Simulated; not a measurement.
# Timings for C2H4NaSi: HF and r²SCAN

C2H4NaSi (SMILES C=[C]([Na])[SiH2+]) has 8 atoms, and is taken here with a charge of +1 and with spin multiplicity 1. A run at the r²SCAN-D4/def2-SVP level (81 basis functions) finished in 2.6 s, on 2 threads of an Intel Xeon at 2.5 GHz (Skylake/Cascade Lake). Every run below took under ten seconds.

Neighbour distances include: Si–C 1.80 Å, Na–C 2.48 Å, C–C 1.34 Å, Si–H 1.46 Å. Single points, run with an electronic-structure code. Each run used 2 threads of an Intel Xeon at 2.5 GHz (Skylake/Cascade Lake).
- r²SCAN-D4 (def2-SVP, 81 functions; no search from other starts): 2.6 s; energy −529.79151 hartree
- HF (STO-3G, 32 functions): 0.39 s; energy −522.37446 hartree

No cost ratio is given, since the runs differ in settings.

The r²SCAN-D4/def2-SVP run was launched with `dft run input.yaml --threads 2 --pin off --max-ram 4350MiB --events-out events.jsonl --progress --plain --runs-dir runs`.

Times are wall-clock times, each measured once on a host shared with other jobs, which makes it rough. The program was a development build of December 2026, and later builds may differ in speed. Unless noted, its times include a search for a lower state from other starts. Results belong to these settings; their convergence is not shown here.
